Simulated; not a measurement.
# What PBE and CCSD(T) cost for CH2BClN

CH2BClN (SMILES [NH-]C=BCl) has 6 atoms, and is taken here with a charge of −1 and with spin multiplicity 1. A run at the CCSD(T)/def2-TZVPPD level (196 basis functions) finished in 1.9 min, on 2 threads of an Arm Neoverse N1.

Neighbour distances include: B–Cl 1.84 Å, C–N 1.29 Å, B–C 1.55 Å, N–H 1.02 Å. Single points, computed with an electronic-structure code. Settings: def2-TZVPPD (196 functions). Each one ran with 2 threads of an Arm Neoverse N1.
- PBE-D4: 3.8 s; energy −578.81257 hartree
- r²SCAN-D4: 8.0 s; energy −579.04511 hartree
- B3LYP-D4: 6.0 s; energy −579.17883 hartree
- PBE0-D4: 5.5 s; energy −578.84999 hartree, HOMO–LUMO gap 3.10 eV
- ωB97M-V: 18 s; energy −579.07891 hartree
- CCSD(T) (8 frozen orbitals): 1.9 min; energy −578.39909 hartree, correlation energy −0.72590 hartree

On like hardware and at like settings, r²SCAN-D4 took about 2.1 times as long as PBE-D4, ωB97M-V about 4.8 times and CCSD(T) about 30 times. The highest filled level lies above zero in at least one run, where the extra charge is then held only by the finite basis.

The CCSD(T) run was launched with `dft run in.yaml --threads 2 --pin off --events-out ev --progress --plain --max-ram 4352MiB`.

Each time is the wall time of a single run on a shared host, where other jobs can slow it. The times of the program are those of a development build of December 2026. Unless noted, its times include a search for a lower state from other starts. Results belong to these settings; their convergence is not shown here.
